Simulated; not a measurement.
# How long does HSE06 take for Sc3Ga5N8?

The system is a periodic cell of composition Sc3Ga5N8. A run at the HSE06 level (96 atoms, 1×1×1 k mesh) finished in 49 s, on one NVIDIA GB300 GPU and 8 threads of an Arm Neoverse V2. Every run below took under a minute.

Cell: 96 atoms, space group P1, edges of 9.935, 11.506 and 10.363 Å, angles of 90°, 12.34 Å³ per atom. Single points with forces, populations and analysis of states, run with an electronic-structure code. Settings: a 1×1×1 k mesh; no spin polarisation. Each one ran with one NVIDIA GB300 GPU and 8 threads of an Arm Neoverse V2.
- r²SCAN (plane waves to 500 eV with PAW): 6.8 s; gap 2.97 eV, largest force 0.243 eV/Å
- HSE06 (plane waves to 420 eV with PAW): 49 s; gap 3.76 eV, largest force 0.207 eV/Å

No ratio is drawn from the two times, since the runs differ in settings.

The HSE06 run was launched with `dft run in.yaml --threads 8 --pin off --max-ram 76000MiB --runs-dir r --events-out ev --progress --plain --backend cuda --devices 0,`.

Each time is the wall time of a single run on a host shared with other jobs, which makes it rough. Other jobs may have used the GPU too. The times of the program are those of a development build of December 2026. Gaps are read on the k mesh, which can miss the band edges. Results belong to these settings; their convergence is not shown here.
